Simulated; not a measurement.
# The cost of calculations on C4H9FN2Si

C4H9FN2Si (SMILES CC1=NN([SiH3])CC1F) has 17 atoms, and is taken here as neutral and with spin multiplicity 1. A run at the r²SCAN-D4/def2-SVP level (161 basis functions) needed 2.1 s, on 4 threads of an Arm Neoverse V2. Every run below took under ten seconds.

Neighbour distances include: Si–N 1.73 Å, C–F 1.39 Å, N–N 1.35 Å, C–N 1.27 to 1.46 Å. Single points, run with an electronic-structure code. Each one ran with 4 threads of an Arm Neoverse V2.
- r²SCAN-D4 (def2-SVP, 161 functions; no search from other starts): 2.1 s; energy −656.06196 hartree
- HF (STO-3G, 53 functions): 0.20 s; energy −645.98860 hartree

No cost ratio is given, since the runs differ in settings.

The r²SCAN-D4/def2-SVP run was launched with `dft run input.yaml --threads 4 --pin off --max-ram 7830MiB --events-out events.jsonl --progress --plain --runs-dir runs`.

Times are wall-clock times, each measured once on a host shared with other jobs, which makes it rough. The times of the program are those of a development build of December 2026. Unless noted, its times include a search for a lower state from other starts. Results belong to these settings; their convergence is not shown here.
